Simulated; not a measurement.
# The cost of calculations on SrY2S4

The system is a crystal of composition SrY2S4. A relaxation of cell and atoms at the r²SCAN+rVV10 level (7 atoms, 6×6×6 k mesh) needed 60 s, on 4 threads of an Arm Neoverse V2.

Starting cell: 7 atoms, space group I-4, edges of 6.246 Å, angles of 112.6°, 112.6° and 103.3°, 26.57 Å³ per atom. Relaxation of cell and atoms, run with an electronic-structure code. Settings: plane waves to 500 eV with PAW; a 6×6×6 k mesh; no spin polarisation. r²SCAN+rVV10 took 60 s on 4 threads of an Arm Neoverse V2. Result: relaxed volume 27.40 Å³/atom, gap 3.24 eV.

Starting cell: 7 atoms, space group P1, edges of 6.397, 6.144 and 6.305 Å, angles of 113.1°, 113.1° and 103.6°, 26.60 Å³ per atom. Relaxation of cell and atoms, computed with an electronic-structure code. Settings: plane waves to 420 eV with PAW; a 4×4×4 k mesh; no spin polarisation. PBEsol took 64 s on 4 threads of an Arm Neoverse V2. Result: relaxed volume 25.34 Å³/atom, gap 0.69 eV.

The r²SCAN+rVV10 run was launched with `dft run input.yaml --threads 4 --pin off --max-ram 4608MiB --backend cpu --events-out ev --progress --plain --runs-dir out`.

Times are wall-clock times, each measured once on a shared host, where other jobs can slow it. The program was a development build of December 2026, and later builds may differ in speed. Gaps are read on the k mesh, which can miss the band edges. The results hold for the settings shown, and need not be converged.
